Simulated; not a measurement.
# The cost of calculations on CH6AlSi

CH6AlSi has 9 atoms, and is taken here with a charge of −1 and with spin multiplicity 1. A run at the CCSD(T)/def2-TZVPPD level (235 basis functions) finished in 60 s, on 2 threads of an Arm Neoverse V2.

Neighbour distances include: Al–Si 2.42 Å, Si–C 1.92 Å, Al–C 2.00 Å, Si–H 1.51 Å. Single points, run with an electronic-structure code. Settings: def2-TZVPPD (235 functions). Hardware for each run: 2 threads of an Arm Neoverse V2.
- PBE-D4: 2.6 s; energy −573.33136 hartree
- r²SCAN-D4: 4.9 s; energy −573.59699 hartree
- B3LYP-D4: 3.4 s; energy −573.74034 hartree
- PBE0-D4: 3.3 s; energy −573.39138 hartree, HOMO–LUMO gap 4.51 eV
- ωB97M-V: 11 s; energy −573.59880 hartree
- CCSD(T) (11 frozen orbitals): 60 s; energy −572.69868 hartree, correlation energy −0.47863 hartree

With matching settings and hardware, r²SCAN-D4 took about 1.9 times as long as PBE-D4, ωB97M-V about 4.2 times and CCSD(T) about 23 times.

The CCSD(T) run was launched with `dft run in.yaml --threads 2 --pin off --events-out ev --progress --plain --max-ram 4352MiB`.

Each time is the wall time of a single run on a host shared with other jobs, which makes it rough. The times of the program are those of a development build of December 2026. Unless noted, its times include a search for a lower state from other starts. Results belong to these settings; their convergence is not shown here.
